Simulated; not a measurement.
# MoH2O2Cl4 at 2 levels of theory: results, times and hardware

MoH2O2Cl4 has 9 atoms, and is taken here as neutral and with spin multiplicity 3, which need not be its ground state. A run at the PBE0-D4/def2-TZVPD level (322 basis functions) took 31 s, on 4 threads of an Arm Neoverse V1. Every run below took under a minute.

Neighbour distances: Mo–Cl 2.37 to 2.43 Å, Mo–O 1.66 to 2.51 Å, O–H 0.97 Å. Single points, run with an electronic-structure code. Settings: def2-TZVPD (322 functions); unrestricted; no search from other starts; core potential. Each run used 4 threads of an Arm Neoverse V1.

| Method | Energy (hartree) | Wall time | Notes |
| --- | --- | --- | --- |
| PBE-D4 | −2060.13346 | 16 s | started from an earlier run |
| PBE0-D4 | −2060.19049 | 31 s |  |

No ratio is drawn from the two times, since the runs differ in settings.

The PBE0-D4 run was launched with `dft run in.yaml --threads 4 --pin off --events-out ev --progress --plain --max-ram 4787MiB`.

Times are wall-clock times, each measured once on a host shared with other jobs, which makes it rough. The times of the program are those of a development build of December 2026. The results hold for the settings shown, and need not be converged.
